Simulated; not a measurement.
# C2H3Br3 at 11 levels of theory: results, times and hardware

C2H3Br3 (SMILES CC(Br)(Br)Br) has 8 atoms, and is taken here as neutral and with spin multiplicity 1. A run at the CCSD(T)/def2-TZVPP level (248 basis functions) finished in 14 s, on one NVIDIA H100 GPU and 2 threads of an AMD EPYC 7R13 (Zen 3).

Neighbour distances: C–Br 1.94 Å, C–C 1.51 Å, C–H 1.09 Å. Single points, computed with an electronic-structure code.

| Method | Basis | Energy (hartree) | Correlation energy (hartree) | HOMO–LUMO gap (eV) | Dipole (D) | Wall time | Hardware | Notes |
| --- | --- | --- | --- | --- | --- | --- | --- | --- |
| LDA | def2-TZVPP (248 functions) | −7789.11444 | – | 3.96 | – | 3.5 s | 2 threads, AMD EPYC 7R13 (Zen 3) |  |
| revPBE-D4 | def2-TZVPP (248 functions) | −7799.84859 | – | 4.04 | – | 7.0 s | 2 threads, AMD EPYC 7R13 (Zen 3) |  |
| B97M-V | def2-TZVPP (248 functions) | −7799.12198 | – | 4.66 | – | 24 s | 2 threads, AMD EPYC 7R13 (Zen 3) |  |
| r²SCAN-D4 | def2-TZVPP (248 functions) | −7800.41836 | – | 4.41 | 1.73 | 16 s | 2 threads, AMD EPYC 7R13 (Zen 3) | also forces |
| BHLYP-D4 | def2-TZVPP (248 functions) | −7800.43752 | – | 8.42 | – | 11 s | 2 threads, AMD EPYC 7R13 (Zen 3) |  |
| HSE06-D4 | def2-TZVPP (248 functions) | −7799.53707 | – | 5.46 | – | 12 s | 2 threads, AMD EPYC 7R13 (Zen 3) |  |
| PBE0-D4 | def2-TZVPP (248 functions) | −7799.52855 | – | 6.24 | – | 13 s | 2 threads, AMD EPYC 7R13 (Zen 3) |  |
| B2PLYP | def2-TZVPP (248 functions) | −7799.28501 | – | – | – | 21 s | 2 threads, AMD EPYC 7R13 (Zen 3) | 29 frozen orbitals |
| MP2 | def2-QZVPP (471 functions) | −7797.04904 | −2.16054 | – | – | 14 s | 1 × NVIDIA H100 + 2 threads, AMD EPYC 7R13 (Zen 3) | 29 frozen orbitals |
| RPA@PBE | def2-TZVPP (248 functions) | −7796.45392 | −1.78506 | – | – | 13 s | 2 threads, AMD EPYC 7R13 (Zen 3) | 29 frozen orbitals |
| CCSD(T) | def2-TZVPP (248 functions) | −7795.98834 | −1.25127 | – | – | 14 s | 1 × NVIDIA H100 + 2 threads, AMD EPYC 7R13 (Zen 3) | 29 frozen orbitals |

At the same numerical settings on the same kind of machine, PBE0-D4/def2-TZVPP took about 0.53 times as long as B97M-V/def2-TZVPP. A ratio under one can come from fewer iterations or a quieter host. No ratio to B97M-V/def2-TZVPP is drawn for some of the others, because of different hardware or settings or possibly different loads on the hosts. A busy host probably lengthened the runs of MP2/def2-QZVPP and CCSD(T)/def2-TZVPP.

The CCSD(T)/def2-TZVPP run was launched with `dft run in.yaml --threads 2 --pin off --events-out ev --progress --plain --max-ram 32768MiB --backend cuda --devices 0, --max-vram 18GiB`.

Each time is the wall time of a single run on a host shared with other jobs, which makes it rough. Other jobs may have used the GPU too. The program was a development build of December 2026, and later builds may differ in speed. Unless noted, its times include a search for a lower state from other starts. Results belong to these settings; their convergence is not shown here.
